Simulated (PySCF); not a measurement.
# What B97-D and PBE0 cost for C5HF3O2

C5HF3O2 (SMILES O=c1cc(C(F)(F)F)c1=O) has 11 atoms, and is taken here as neutral and with spin multiplicity 1. A TDDFT calculation at the PBE0/def2-SVPD level (223 basis functions) needed 41 s in PySCF, on 1 thread of an Arm Neoverse V1. Every run below took under a minute.

Neighbour distances: C–F 1.34 Å, C–O 1.18 to 1.19 Å, C–C 1.35 to 1.56 Å, C–H 1.08 Å. TDDFT calculations with polarisability, run with PySCF 2.14.0 (with in-house routines). Settings: density fitting. Each one ran with 1 thread of an Arm Neoverse V1.
- B97-D (cc-pVDZ, 145 functions; 6 singlets; Tamm–Dancoff): 25 s; lowest singlet excitation 2.50 eV, HOMO–LUMO gap 2.40 eV
- PBE0 (def2-SVPD, 223 functions; 6 singlets and 2 triplets; also fields on a grid): 41 s; lowest singlet excitation 3.16 eV, HOMO–LUMO gap 4.84 eV

No ratio is drawn from the two times, since the runs differ in settings.

Times are wall-clock times, each measured once on a host shared with other jobs, which makes it rough. Results belong to these settings; their convergence is not shown here.
